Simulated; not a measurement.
# Timings for Al2AsN: PBE, HSE06 and more

The system is a crystal of composition Al2AsN. A run at the HSE06 level (8 atoms, 4×4×4 k mesh) finished in 56 s, on one NVIDIA H100 GPU and 2 threads of an AMD EPYC 7R13 (Zen 3). Every run below took under five minutes.

Cell: 8 atoms, space group Cm, edges of 6.801, 6.801 and 6.117 Å, angles of 117.9°, 117.9° and 30.4°, 15.64 Å³ per atom. Single points with forces, stress and bands on a path, run with an electronic-structure code. Settings: no spin polarisation.
- PBE (plane waves to 420 eV with PAW; 8×8×6 mesh; also fields on a grid): 25 s on 2 threads of an AMD EPYC 7R13 (Zen 3); no gap, pressure 2.7 GPa, largest force 0.254 eV/Å
- r²SCAN (plane waves to 500 eV with PAW; 8×8×6 mesh): 38 s on 2 threads of an AMD EPYC 7R13 (Zen 3); gap 0.14 eV, pressure 0.0 GPa, largest force 0.007 eV/Å
- HSE06 (plane waves to 420 eV with PAW; 4×4×4 mesh; also fields on a grid): 56 s on one NVIDIA H100 GPU and 2 threads of an AMD EPYC 7R13 (Zen 3); gap 0.46 eV, pressure −0.1 GPa, largest force 0.095 eV/Å

No ratio to PBE is drawn for r²SCAN or HSE06, since the runs differ in hardware or settings.

Starting cell: 8 atoms, space group Cm, edges of 6.846, 6.846 and 6.165 Å, angles of 117.9°, 117.9° and 30.4°, 15.98 Å³ per atom. Relaxation of cell and atoms, computed with an electronic-structure code. Settings: plane waves to 500 eV with PAW; a 6×6×4 k mesh; no spin polarisation. r²SCAN took 89 s on 2 threads of an AMD EPYC 7R13 (Zen 3). Result: relaxed volume 15.64 Å³/atom, gap 0.14 eV.

The r²SCAN (relaxation) run was launched with `dft run input.yaml --threads 2 --pin off --max-ram 29491MiB --backend cpu --events-out ev --progress --plain --runs-dir out`.

Times are wall-clock times, each measured once on a shared host, where other jobs can slow it. Other jobs may have used the GPU too. The times of the program are those of a development build of December 2026. Gaps are read on the k mesh, which can miss the band edges. The results hold for the settings shown, and need not be converged.
